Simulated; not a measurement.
Al47BO71: results and run times by method

The system is a supercell of composition Al47BO71 with a charge of −1 per cell. A run at the HSE06 level (119 atoms, 1×1×1 shifted k mesh) finished in 45 s, on one NVIDIA GB200 GPU and 8 threads of an Arm Neoverse V2. Every run below took under a minute.

Cell: 119 atoms, edges of 9.548, 9.548 and 13.014 Å, angles of 90°, 90° and 120°, 8.63 Å³ per atom. Single point with forces, populations and analysis of states, computed with an electronic-structure code. Settings: plane waves to 420 eV with PAW; a 1×1×1 shifted k mesh; spin-polarised; symmetry off. HSE06 took 45 s on one NVIDIA GB200 GPU and 8 threads of an Arm Neoverse V2. Result: gap 2.98 eV, largest force 0.168 eV/Å, net moment 1.00 μB.

Starting cell: 119 atoms, edges of 9.548, 9.548 and 13.014 Å, angles of 90°, 90° and 120°, 8.63 Å³ per atom. Its atoms' positions may differ from those above. Relaxation of the atoms, computed with an electronic-structure code. Further output: populations. Settings: plane waves to 420 eV with PAW; a 1×1×1 shifted k mesh; spin-polarised; symmetry off. PBEsol took 14 s on one NVIDIA GB200 GPU and 8 threads of an Arm Neoverse V2. Result: gap 1.04 eV, net moment 1.00 μB.

The HSE06 run was launched with:
    dft run in.yaml --threads 8 --pin off --max-ram 118750MiB --runs-dir r --events-out ev --progress --plain --backend cuda --devices 0, --max-vram 170GiB

Times are wall-clock times, each measured once on a host shared with other jobs, which makes it rough. Other jobs may have used the GPU too. The program was a development build of December 2026, and later builds may differ in speed. With spin, its times can include a search for a lower state. Gaps lie between the cell's highest filled and lowest empty level on the k mesh. The 1×1×1 mesh is coarse, and a denser one would cost more. The results hold for the settings shown, and need not be converged.
